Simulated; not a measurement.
# C7H5NO: results and run times by method

C7H5NO (SMILES C#Cc1ncc(C=C)o1) has 14 atoms, and is taken here as neutral and with spin multiplicity 1. A run at the CCSD(T)/def2-SVP level (151 basis functions) needed 2.0 min, on 2 threads of an Arm Neoverse V1.

Neighbour distances: C–O 1.36 Å, C–N 1.31 to 1.37 Å, C–C 1.21 to 1.45 Å, C–H 1.07 to 1.09 Å. Single points, computed with an electronic-structure code. Hardware for each run: 2 threads of an Arm Neoverse V1.
- MP2 (def2-TZVPP, 349 functions; 9 frozen orbitals): 28 s; energy −398.84679 hartree, correlation energy −1.50824 hartree
- CCSD(T) (def2-SVP, 151 functions; 9 frozen orbitals): 2.0 min; energy −398.21940 hartree, correlation energy −1.33143 hartree

No cost ratio is given, since the runs differ in settings.

Another geometry was used too. Neighbour distances: C–O 1.35 to 1.36 Å, C–N 1.31 to 1.35 Å, C–C 1.20 to 1.44 Å, C–H 1.05 to 1.08 Å. Single point, run with an electronic-structure code. Settings: def2-SVP (151 functions); no search from other starts. r²SCAN-D4 took 4.5 s on 2 threads of an Arm Neoverse V1. Result: energy −399.10165 hartree, HOMO–LUMO gap 3.36 eV.

The CCSD(T)/def2-SVP run was launched with `dft run input.yaml --threads 2 --pin off --max-ram 5220MiB --events-out events.jsonl --progress --plain --runs-dir runs`.

Each time is the wall time of a single run on a host shared with other jobs, which makes it rough. The times of the program are those of a development build of December 2026. Unless noted, its times include a search for a lower state from other starts. Results belong to these settings; their convergence is not shown here.
